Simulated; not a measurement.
How long does PBE0 take for Ge2H4Se2?

Ge2H4Se2 has 8 atoms, and is taken here as neutral and with spin multiplicity 3, which need not be its ground state. A run at the PBE0-D4/def2-TZVP level (216 basis functions) took 36 s, on 4 threads of an Intel Xeon 6975P-C (Granite Rapids). Every run below took under a minute.

Neighbour distances: Ge–Se 2.39 Å, Ge–H 1.55 Å. Single points, computed with an electronic-structure code. Settings: def2-TZVP (216 functions); unrestricted; no search from other starts. Each one ran with 4 threads of an Intel Xeon 6975P-C (Granite Rapids).

Method     Energy (hartree)  Wall time  Notes
PBE-D4     −8958.15517       4.5 s      started from an earlier run
r²SCAN-D4  −8959.45531       10 s       started from an earlier run
PBE0-D4    −8958.40270       36 s

No ratio to PBE-D4 is drawn for r²SCAN-D4 or PBE0-D4, because of different settings or a start from an earlier run.

The PBE0-D4 run was launched with:
    dft run in.yaml --threads 4 --pin off --events-out ev --progress --plain --max-ram 8704MiB

Times are wall-clock times, each measured once on a host shared with other jobs, which makes it rough. The program was a development build of December 2026, and later builds may differ in speed. Results belong to these settings; their convergence is not shown here.
